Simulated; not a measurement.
# CH3BCl at 8 levels of theory: results, times and hardware

CH3BCl has 6 atoms, and is taken here with a charge of −1 and with spin multiplicity 1. A run at the CCSD(T)/def2-TZVPP level (146 basis functions) took 27 s, on 1 thread of an Arm Neoverse V1.

Neighbour distances: B–Cl 1.95 Å, B–C 1.63 Å, C–H 1.11 Å. Single points, run with an electronic-structure code. Settings: def2-TZVPP (146 functions). Each one ran with 1 thread of an Arm Neoverse V1.

| Method | Energy (hartree) | Correlation energy (hartree) | Wall time | Notes |
| --- | --- | --- | --- | --- |
| PBE | −524.68816 | – | 2.2 s |  |
| r²SCAN | −524.90118 | – | 5.4 s |  |
| HF | −523.79211 | – | 1.4 s |  |
| B3LYP | −525.00271 | – | 4.5 s |  |
| PBE0-D4 | −524.74032 | – | 3.3 s |  |
| ωB97M-V | −524.91813 | – | 11 s |  |
| MP2 | −524.26697 | −0.47486 | 3.3 s | 7 frozen orbitals |
| CCSD(T) | −524.33030 | −0.53819 | 27 s | 7 frozen orbitals |

With matching settings and hardware, r²SCAN took about 2.4 times as long as PBE, ωB97M-V about 4.9 times and MP2 about 1.5 times. No ratio to PBE is drawn for CCSD(T), since the runs differ in settings. MP2 gives 88 % of the correlation energy of CCSD(T).

The CCSD(T) run was launched with `dft run run.yaml --threads 1 --pin off --max-ram 3480MiB --events-out events.jsonl --progress --plain --runs-dir runs`.

Times are wall-clock times, each measured once on a host shared with other jobs, which makes it rough. The program was a development build of December 2026, and later builds may differ in speed. Unless noted, its times include a search for a lower state from other starts. Results belong to these settings; their convergence is not shown here.
